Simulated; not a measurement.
# C2H3LiMgSi at 3 levels of theory: results, times and hardware

C2H3LiMgSi (SMILES [Li][Mg][C]#C[SiH3]) has 8 atoms, and is taken here as neutral and with spin multiplicity 1. A run at the CCSD(T)/def2-TZVP level (163 basis functions) needed 32 s, on 2 threads of an Intel Xeon Platinum 8259CL (Cascade Lake). Every run below took under a minute.

Neighbour distances include: Si–C 1.84 Å, Mg–C 2.18 Å, Li–Mg 2.55 Å, C–C 1.22 Å. Single points, computed with an electronic-structure code. Hardware for each run: 2 threads of an Intel Xeon Platinum 8259CL (Cascade Lake).

| Method | Basis | Energy (hartree) | Wall time | Notes |
| --- | --- | --- | --- | --- |
| r²SCAN-D4 | def2-SVP (88 functions) | −574.70137 | 1.6 s | no search from other starts |
| HF | STO-3G (36 functions) | −566.59858 | 0.20 s |  |

No cost ratio is given, since the runs differ in settings.

Another geometry was used too. Neighbour distances include: Si–C 1.82 Å, Mg–C 2.09 Å, Li–Mg 2.77 Å, C–C 1.24 Å. Single point, computed with an electronic-structure code. Settings: def2-TZVP (163 functions). CCSD(T) (8 frozen orbitals) took 32 s on 2 threads of an Intel Xeon Platinum 8259CL (Cascade Lake). Result: energy −574.18108 hartree, correlation energy −0.71162 hartree.

The CCSD(T)/def2-TZVP run was launched with `dft run input.yaml --threads 2 --pin off --max-ram 4350MiB --events-out events.jsonl --progress --plain --runs-dir runs`.

Times are wall-clock times, each measured once on a host shared with other jobs, which makes it rough. The times of the program are those of a development build of December 2026. Unless noted, its times include a search for a lower state from other starts. Results belong to these settings; their convergence is not shown here.
